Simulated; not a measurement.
# C4H7O: results and run times by method

C4H7O (SMILES CC=C(C)[O-]) has 12 atoms, and is taken here with a charge of −1 and with spin multiplicity 1. A run at the CCSD(T)/def2-SVPD level (159 basis functions) needed 26 s, on 4 threads of an Arm Neoverse V1.

Neighbour distances: C–O 1.29 Å, C–C 1.40 to 1.54 Å, C–H 1.10 to 1.12 Å. Single points, run with an electronic-structure code. Each run used 4 threads of an Arm Neoverse V1.

| Method | Basis | Energy (hartree) | Correlation energy (hartree) | Wall time | Notes |
| --- | --- | --- | --- | --- | --- |
| MP2 | def2-TZVPPD (307 functions) | −231.40875 | −0.94003 | 5.1 s | 5 frozen orbitals |
| CCSD(T) | def2-SVPD (159 functions) | −231.08952 | −0.87064 | 26 s | 5 frozen orbitals |

No cost ratio is given, since the runs differ in settings.

Another geometry was used too. Neighbour distances: C–O 1.27 Å, C–C 1.36 to 1.55 Å, C–H 1.09 to 1.10 Å. Single point, run with an electronic-structure code. Settings: def2-SVPD (159 functions); no search from other starts. r²SCAN-D4 took 1.7 s on 4 threads of an Arm Neoverse V1. Result: energy −231.57430 hartree.

The CCSD(T)/def2-SVPD run was launched with `dft run input.yaml --threads 4 --pin off --max-ram 7830MiB --events-out events.jsonl --progress --plain --runs-dir runs`.

Each time is the wall time of a single run on a shared host, where other jobs can slow it. The program was a development build of December 2026, and later builds may differ in speed. Unless noted, its times include a search for a lower state from other starts. The results hold for the settings shown, and need not be converged.
